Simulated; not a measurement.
# What PBE and r²SCAN cost for La2Fe2Se2O3

The system is a crystal of composition La2Fe2Se2O3. A run at the r²SCAN level (9 atoms, 8×8×8 k mesh) needed 15 s, on 4 threads of an Intel Xeon Platinum 8559C (Emerald Rapids). Every run below took under five minutes.

Cell: 9 atoms, space group I4/mmm, edges of 9.927 Å, angles of 156°, 156° and 34.1°, 17.91 Å³ per atom. Single points with forces and stress, computed with an electronic-structure code. Settings: plane waves to 420 eV with PAW; a 9×9×9 k mesh; spin-polarised.

| Method | Gap (eV) | Pressure (GPa) | Largest force (eV/Å) | Net moment (μB) | Wall time | Hardware |
| --- | --- | --- | --- | --- | --- | --- |
| PBE | 0.12 | −2.9 | 0.469 | 0.00 | 1.9 min | 4 threads, Arm Neoverse V1 |
| PBEsol | none | −7.0 | 0.491 | 8.00 | 56 s | 4 threads, Arm Neoverse V2 |

No ratio is drawn from the two times, since the runs differ in hardware and settings.

Another cell: 9 atoms, space group I4/mmm, edges of 9.844 Å, angles of 156.2°, 156.2° and 34°, 17.29 Å³ per atom. Single point with forces and stress, run with an electronic-structure code. Settings: plane waves to 500 eV with PAW; an 8×8×8 k mesh; no spin polarisation. r²SCAN took 15 s on 4 threads of an Intel Xeon Platinum 8559C (Emerald Rapids). Result: gap 0.02 eV, pressure −6.5 GPa, largest force 1.371 eV/Å.

The forces show that the atoms are well away from equilibrium.

The r²SCAN run was launched with `dft run input.yaml --threads 4 --pin off --max-ram 10240MiB --backend cpu --events-out ev --progress --plain --runs-dir out`.

Times are wall-clock times, each measured once on a shared host, where other jobs can slow it. The program was a development build of December 2026, and later builds may differ in speed. With spin, its times can include a search for a lower state. Gaps are read on the k mesh, which can miss the band edges. Results belong to these settings; their convergence is not shown here.
